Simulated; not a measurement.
# The cost of calculations on C8H4N2

C8H4N2 (SMILES C#Cc1cncc(C#N)c1) has 14 atoms, and is taken here as neutral and with spin multiplicity 1. A run at the CCSD(T)/def2-SVP level (160 basis functions) needed 3.1 min, on 2 threads of an Intel Xeon at 2.5 GHz (Skylake/Cascade Lake). Every run below took under five minutes.

Neighbour distances: C–N 1.16 to 1.33 Å, C–C 1.21 to 1.44 Å, C–H 1.07 to 1.10 Å. Single points, computed with an electronic-structure code. Each one ran with 2 threads of an Intel Xeon at 2.5 GHz (Skylake/Cascade Lake).
- MP2 (def2-TZVPP, 366 functions; 10 frozen orbitals): 58 s; energy −415.83638 hartree, correlation energy −1.59403 hartree
- CCSD(T) (def2-SVP, 160 functions; 10 frozen orbitals): 3.1 min; energy −415.19529 hartree, correlation energy −1.41615 hartree

No cost ratio is given, since the runs differ in settings.

Another geometry was used too. Neighbour distances: C–N 1.15 to 1.32 Å, C–C 1.20 to 1.41 Å, C–H 1.05 to 1.08 Å. Single point, run with an electronic-structure code. Settings: def2-SVP (160 functions); no search from other starts. r²SCAN-D4 took 7.2 s on 2 threads of an Intel Xeon at 2.5 GHz (Skylake/Cascade Lake). Result: energy −416.11867 hartree, HOMO–LUMO gap 3.99 eV.

The CCSD(T)/def2-SVP run was launched with `dft run input.yaml --threads 2 --pin off --max-ram 5220MiB --events-out events.jsonl --progress --plain --runs-dir runs`.

Times are wall-clock times, each measured once on a host shared with other jobs, which makes it rough. The times of the program are those of a development build of December 2026. Unless noted, its times include a search for a lower state from other starts. The results hold for the settings shown, and need not be converged.
